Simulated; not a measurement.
# BSiNH5: results and run times by method

BSiNH5 has 8 atoms, and is taken here as neutral and with spin multiplicity 2. A run at the CCSD(T)/def2-TZVPP level (174 basis functions) needed 75 s, on 2 threads of an Intel Xeon Platinum 8259CL (Cascade Lake).

Neighbour distances: B–Si 1.82 Å, B–N 1.57 Å, Si–H 1.48 to 1.49 Å, N–H 1.02 Å. Single points, computed with an electronic-structure code. Settings: def2-TZVPP (174 functions); unrestricted. Hardware for each run: 2 threads of an Intel Xeon Platinum 8259CL (Cascade Lake).

| Method | Energy (hartree) | Correlation energy (hartree) | Wall time | Notes |
| --- | --- | --- | --- | --- |
| PBE-D4 | −371.75721 | – | 3.8 s |  |
| r²SCAN-D4 | −371.94209 | – | 6.0 s |  |
| B3LYP-D4 | −372.05094 | – | 4.9 s |  |
| PBE0-D4 | −371.79471 | – | 5.5 s |  |
| ωB97M-V | −371.93922 | – | 13 s |  |
| CCSD(T) | −371.38551 | −0.48731 | 75 s | 7 frozen orbitals |

No ratio to PBE-D4 is drawn for the higher levels, because of different settings or searches for a lower state. ⟨S²⟩ of the unrestricted determinant reaches 1.11, against 0.75 for a pure spin state.

The CCSD(T) run was launched with `dft run in.yaml --threads 2 --pin off --events-out ev --progress --plain --max-ram 4352MiB`.

Times are wall-clock times, each measured once on a shared host, where other jobs can slow it. The program was a development build of December 2026, and later builds may differ in speed. Unless noted, its times include a search for a lower state from other starts. The results hold for the settings shown, and need not be converged.
